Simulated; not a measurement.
# What HF and r²SCAN cost for C2HF3Ge

C2HF3Ge has 7 atoms, and is taken here as neutral and with spin multiplicity 1. A run at the r²SCAN-D4/def2-SVP level (107 basis functions) took 1.9 s, on 2 threads of an Arm Neoverse V2.

Neighbour distances include: Ge–F 1.78 Å, Ge–C 2.05 Å, C–F 1.34 to 1.35 Å, C–C 1.33 Å. Single points, computed with an electronic-structure code. Each one ran with 2 threads of an Arm Neoverse V2.

| Method | Basis | Energy (hartree) | HOMO–LUMO gap (eV) | Wall time | Notes |
| --- | --- | --- | --- | --- | --- |
| r²SCAN-D4 | def2-SVP (107 functions) | −2452.58926 | 3.09 | 1.9 s | no search from other starts |
| HF | STO-3G (44 functions) | −2421.18351 | – | 0.22 s |  |

No cost ratio is given, since the runs differ in settings.

The r²SCAN-D4/def2-SVP run was launched with `dft run input.yaml --threads 2 --pin off --max-ram 5220MiB --events-out events.jsonl --progress --plain --runs-dir runs`.

Each time is the wall time of a single run on a host shared with other jobs, which makes it rough. The program was a development build of December 2026, and later builds may differ in speed. Unless noted, its times include a search for a lower state from other starts. The results hold for the settings shown, and need not be converged.
